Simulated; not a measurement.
How long does PBE0 take for TiSi6?

TiSi6 has 7 atoms, and is taken here with a charge of +1 and with spin multiplicity 4, which need not be its ground state. A geometry optimisation at the PBE0-D4/def2-SVP level (139 basis functions) needed 73 s, on 4 threads of an Arm Neoverse V2. Every run below took under five minutes.

Neighbour distances at the start: Ti–Si 2.48 to 3.29 Å, Si–Si 2.38 to 2.56 Å. Geometry optimisation, run with an electronic-structure code. Settings: def2-SVP (139 functions); unrestricted; no search from other starts. PBE0-D4 took 73 s on 4 threads of an Arm Neoverse V2. Result: energy −2584.56472 hartree.

The geometry is the same as at the start above. Single point, computed with an electronic-structure code. Settings: 6-31G (105 functions); restricted open-shell. B97 took 61 s on 4 threads of an Arm Neoverse V2. Result: energy −2585.43658 hartree.

The PBE0-D4/def2-SVP run was launched with:
    dft run in.yaml --threads 4 --pin off --events-out ev --progress --plain --max-ram 4787MiB

Each time is the wall time of a single run on a host shared with other jobs, which makes it rough. The program was a development build of December 2026, and later builds may differ in speed. Unless noted, its times include a search for a lower state from other starts. Results belong to these settings; their convergence is not shown here.
